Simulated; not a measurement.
# The cost of calculations on AlBH2F2

AlBH2F2 has 6 atoms, and is taken here with a charge of −1 and with spin multiplicity 2. A run at the B3LYP-D3(BJ)/def2-SVP level (70 basis functions) took 4.5 s, on 2 threads of an Arm Neoverse V1. Every run below took under a minute.

Neighbour distances: Al–B 2.16 Å, B–F 1.33 Å, Al–H 1.59 Å. Single point, run with an electronic-structure code. Settings: x2c-TZVPPall (163 functions); unrestricted. LC-ωPBE took 13 s on 2 threads of an Arm Neoverse V1. Result: energy −468.78189 hartree.

Another geometry was used too. Neighbour distances: Al–B 1.75 Å, B–F 1.29 to 1.49 Å, Al–H 1.51 Å. No bond of normal length joins AlBHF2 and H, which come within 2.04 Å. The geometry need not be a minimum. Single point, run with an electronic-structure code. Settings: def2-SVP (70 functions); unrestricted; no search from other starts. B3LYP-D3(BJ) took 4.5 s on 2 threads of an Arm Neoverse V1. Result: energy −467.95178 hartree.

The B3LYP-D3(BJ)/def2-SVP run was launched with `dft run in.yaml --threads 2 --pin off --events-out ev --progress --plain --max-ram 4352MiB`.

Times are wall-clock times, each measured once on a host shared with other jobs, which makes it rough. The times of the program are those of a development build of December 2026. Unless noted, its times include a search for a lower state from other starts. The results hold for the settings shown, and need not be converged.
